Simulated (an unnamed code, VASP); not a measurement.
# How long does r²SCAN take for LaBiO3?

The system is a crystal of composition LaBiO3. A relaxation of cell and atoms at the r²SCAN+rVV10 level (10 atoms, 4×4×4 k mesh) took 57 s in the unnamed code, on 4 threads of an Arm Neoverse V2.

Starting cell: 10 atoms, space group R-3, edges of 6.140 Å, angles of 61.3°, 16.86 Å³ per atom. Relaxation of cell and atoms, computed with the unnamed code. Settings: plane waves to 500 eV with PAW; a 4×4×4 k mesh; no spin polarisation. r²SCAN+rVV10 took 57 s on 4 threads of an Arm Neoverse V2. Result: relaxed volume 16.81 Å³/atom, gap 3.16 eV.

Another cell: 10 atoms, space group R-3, edges of 6.261, 6.261 and 6.142 Å, angles of 90°, 120.7° and 120°, 16.86 Å³ per atom. Single point with forces and stress, run with VASP 6.6.1. Settings: plane waves to 600 eV with PAW (Bi_d, La, O); a 6×4×4 k mesh; no spin polarisation; PBEsol. Result: gap 2.70 eV, pressure −0.1 GPa, largest force 0.071 eV/Å.

The r²SCAN+rVV10 run was launched with `dft run input.yaml --threads 4 --pin off --max-ram 4608MiB --backend cpu --events-out ev --progress --plain --runs-dir out`.

Times are wall-clock times, each measured once on a shared host, where other jobs can slow it. The unnamed code was a development build of December 2026, and later builds may differ in speed. Gaps are read on the k mesh, which can miss the band edges. The results hold for the settings shown, and need not be converged.
